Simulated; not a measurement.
# Timings for CClNSi: r²SCAN and PBE0

CClNSi has 4 atoms, and is taken here as neutral and with spin multiplicity 3, which need not be its ground state. A run at the PBE0/def2-TZVPD level (163 basis functions) finished in 19 s, on 1 thread of an AMD EPYC (Zen 3). Every run below took under a minute.

Neighbour distances: Si–Cl 2.09 Å, Si–N 1.78 Å, C–N 1.19 Å. Single point, run with an electronic-structure code. Settings: def2-TZVPD (163 functions); unrestricted. PBE0 took 19 s on 1 thread of an AMD EPYC (Zen 3). Result: energy −842.13615 hartree.

Another geometry was used too. Neighbour distances: Si–Cl 2.05 Å, Si–N 1.75 Å, C–N 1.17 Å. Single point, run with an electronic-structure code. Settings: def2-SVP (64 functions); unrestricted; no search from other starts. r²SCAN-D4 took 5.1 s on 1 thread of an AMD EPYC (Zen 3). Result: energy −842.04688 hartree.

The PBE0/def2-TZVPD run was launched with `dft run input.yaml --threads 1 --pin off --max-ram 2610MiB --events-out events.jsonl --progress --plain --runs-dir runs`.

Each time is the wall time of a single run on a shared host, where other jobs can slow it. The times of the program are those of a development build of December 2026. Unless noted, its times include a search for a lower state from other starts. The results hold for the settings shown, and need not be converged.
